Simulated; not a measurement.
Si3H3OCl: results and run times by method

Si3H3OCl (SMILES Cl[SiH]1[O+]=[Si-][SiH2]1) has 8 atoms, and is taken here as neutral and with spin multiplicity 3, which need not be its ground state. A run at the PBE0/def2-TZVPD level (242 basis functions) took 11 s, on 2 threads of an Intel Xeon 6975P-C (Granite Rapids). Every run below took under a minute.

Neighbour distances: Si–Cl 2.07 Å, Si–Si 2.33 to 2.50 Å, Si–O 1.69 to 1.71 Å, Si–H 1.49 to 1.50 Å. Single point, run with an electronic-structure code. Settings: def2-TZVPD (242 functions); unrestricted. PBE0 took 11 s on 2 threads of an Intel Xeon 6975P-C (Granite Rapids). Result: energy −1405.21688 hartree.

Another geometry was used too. Neighbour distances: Si–Cl 2.04 Å, Si–Si 2.33 to 2.41 Å, Si–O 1.65 to 1.68 Å, Si–H 1.46 to 1.48 Å. Single point, computed with an electronic-structure code. Settings: def2-SVP (101 functions); unrestricted; no search from other starts. r²SCAN-D4 took 2.3 s on 2 threads of an Intel Xeon 6975P-C (Granite Rapids). Result: energy −1405.09303 hartree.

The PBE0/def2-TZVPD run was launched with:
    dft run input.yaml --threads 2 --pin off --max-ram 4350MiB --events-out events.jsonl --progress --plain --runs-dir runs

Times are wall-clock times, each measured once on a host shared with other jobs, which makes it rough. The times of the program are those of a development build of December 2026. Unless noted, its times include a search for a lower state from other starts. Results belong to these settings; their convergence is not shown here.
